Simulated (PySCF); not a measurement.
# C6H6BF3 at 2 levels of theory: results, times and hardware

C6H6BF3 (SMILES C=CC=C(C=CF)B(F)F) has 16 atoms, and is taken here as neutral and with spin multiplicity 1. An NMR calculation at the PBE0/pcSseg-1 level (200 basis functions) took 54 s in PySCF, on 1 thread of an Arm Neoverse N1. Every run below took under a minute.

Neighbour distances include: C–F 1.34 Å, B–F 1.32 Å, C–C 1.33 to 1.46 Å, B–C 1.56 Å. NMR calculations, computed with PySCF 2.14.0 (with in-house routines). Settings: density fitting. Hardware for each run: 1 thread of an Arm Neoverse N1.

| Method | Basis | Mean C shielding (ppm) | Mean H shielding (ppm) | HOMO–LUMO gap (eV) | Wall time | Notes |
| --- | --- | --- | --- | --- | --- | --- |
| HSE06 | STO-3G (56 functions) | 122.3 | 26.85 | 4.07 | 35 s |  |
| PBE0 | pcSseg-1 (200 functions) | 43.8 | 24.95 | 4.38 | 54 s | also field gradients and a triplet excitation |

No cost ratio is given, since the runs differ in settings.

Times are wall-clock times, each measured once on a shared host, where other jobs can slow it. Results belong to these settings; their convergence is not shown here.
